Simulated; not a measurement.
# CH4NOS: results and run times by method

CH4NOS (SMILES [O-]C[NH2+][S-]) has 8 atoms, and is taken here with a charge of −1 and with spin multiplicity 1. A run at the r²SCAN-D4/def2-SVPD level (122 basis functions) finished in 2.0 s, on 2 threads of an Arm Neoverse V1. Every run below took under ten seconds.

Neighbour distances include: N–S 1.78 Å, C–O 1.26 Å, C–N 1.70 Å, N–H 1.02 Å. Single points, computed with an electronic-structure code. Each one ran with 2 threads of an Arm Neoverse V1.
- r²SCAN-D4 (def2-SVPD, 122 functions; no search from other starts): 2.0 s; energy −568.33025 hartree
- HF (STO-3G, 28 functions): 0.10 s; energy −560.20253 hartree

No ratio is drawn from the two times, since the runs differ in settings.

The r²SCAN-D4/def2-SVPD run was launched with `dft run input.yaml --threads 2 --pin off --max-ram 4350MiB --events-out events.jsonl --progress --plain --runs-dir runs`.

Each time is the wall time of a single run on a host shared with other jobs, which makes it rough. The times of the program are those of a development build of December 2026. Unless noted, its times include a search for a lower state from other starts. The results hold for the settings shown, and need not be converged.
